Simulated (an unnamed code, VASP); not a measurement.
# How long does r²SCAN take for Bi2S2O?

The system is a crystal of composition Bi2S2O. A relaxation of cell and atoms at the r²SCAN+rVV10 level (5 atoms, 8×8×8 k mesh) finished in 1.9 min in the unnamed code, on 2 threads of an AMD EPYC 9R45 (Zen 5).

Starting cell: 5 atoms, space group R3m, edges of 8.602 Å, angles of 26.1°, 21.66 Å³ per atom. Relaxation of cell and atoms, run with the unnamed code. Settings: plane waves to 500 eV with PAW; an 8×8×8 k mesh; no spin polarisation. r²SCAN+rVV10 took 1.9 min on 2 threads of an AMD EPYC 9R45 (Zen 5). Result: relaxed volume 21.81 Å³/atom, gap 1.82 eV.

Another cell: 10 atoms, edges of 17.220, 8.625 and 8.630 Å, angles of 26°, 21.70 Å³ per atom. Single point with forces, stress and fields on a grid, computed with VASP 6.6.1. Settings: plane waves to 600 eV with PAW (Bi_d, O, S); a 4×6×6 k mesh; no spin polarisation; PBEsol with 1 MPI rank on an Intel Xeon. Result: gap 1.48 eV, pressure 0.0 GPa, largest force 0.019 eV/Å.

The r²SCAN+rVV10 run was launched with `dft run input.yaml --threads 2 --pin off --max-ram 2211MiB --backend cpu --events-out ev --progress --plain --runs-dir out`.

Times are wall-clock times, each measured once on a shared host, where other jobs can slow it. The times of the unnamed code are those of a development build of December 2026. Gaps are read on the k mesh, which can miss the band edges. The results hold for the settings shown, and need not be converged.
